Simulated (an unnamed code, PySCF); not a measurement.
# The cost of calculations on C4H8SSi

C4H8SSi (SMILES CC#C[SiH2]SC) has 14 atoms, and is taken here as neutral and with spin multiplicity 1. An NMR calculation at the PBE0/pcseg-1 level (132 basis functions) took 11 s in PySCF, on 1 thread of an Arm Neoverse V1.

Neighbour distances include: Si–S 2.16 Å, C–S 1.82 Å, Si–C 1.84 Å, C–C 1.21 to 1.44 Å. NMR calculations, run with PySCF 2.14.0 (with in-house routines). Settings: density fitting. Hardware for each run: 1 thread of an Arm Neoverse V1.
- revPBE (cc-pVDZ, 132 functions; also field gradients and a triplet excitation): 22 s; mean C shielding 145.6 ppm, mean H shielding 28.97 ppm, HOMO–LUMO gap 4.47 eV
- PBE0 (pcseg-1, 132 functions): 11 s; mean C shielding 144.0 ppm, mean H shielding 29.02 ppm, HOMO–LUMO gap 6.41 eV

No cost ratio is given, since the runs differ in settings.

Neighbour distances include: Si–S 2.16 Å, C–S 1.82 Å, Si–C 1.84 Å, C–C 1.21 to 1.44 Å. Single point, computed with the unnamed code. Settings: def2-SVP (132 functions); no search from other starts. r²SCAN-D4 result: energy −844.41111 hartree.

The r²SCAN-D4/def2-SVP run was launched with `dft run input.yaml --threads 4 --pin off --max-ram 7830MiB --events-out events.jsonl --progress --plain --runs-dir runs`.

Each time is the wall time of a single run on a host shared with other jobs, which makes it rough. Results belong to these settings; their convergence is not shown here.
